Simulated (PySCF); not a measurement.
# What PBE and PBE0 cost for YbN3O6

YbN3O6 has 10 atoms, and is taken here as neutral and with spin multiplicity 1. A run at the PBE0 level (159 basis functions) finished in 9.7 s in PySCF, on 4 threads of an Arm Neoverse V1, building on an earlier run.

Neighbour distances: Yb–O 2.29 Å, Yb–N 2.74 Å, N–O 1.27 Å. Single points with forces, computed with PySCF 2.14.0. Settings: Yb lcecp-1-SVP with ECP59, O def2-SVP, N def2-SVP (159 functions); density fitting; 13 f electrons in the core, outside the multiplicity; started from an earlier run. Each one ran with 4 threads of an Arm Neoverse V1.
- PBE: 8.6 s; energy −653.93499 hartree, HOMO–LUMO gap 2.69 eV
- revPBE: 8.6 s; energy −654.39845 hartree, HOMO–LUMO gap 2.74 eV
- HF: 5.9 s; energy −650.92507 hartree, HOMO–LUMO gap 14.34 eV
- PBE0: 9.7 s; energy −653.85008 hartree, HOMO–LUMO gap 5.48 eV

No ratio to PBE is drawn for PBE0, because of a start from an earlier run.

The PBE0 run was launched with `OMP_NUM_THREADS=4 python run.py`.

Times are wall-clock times, each measured once on a host shared with other jobs, which makes it rough. Results belong to these settings; their convergence is not shown here.
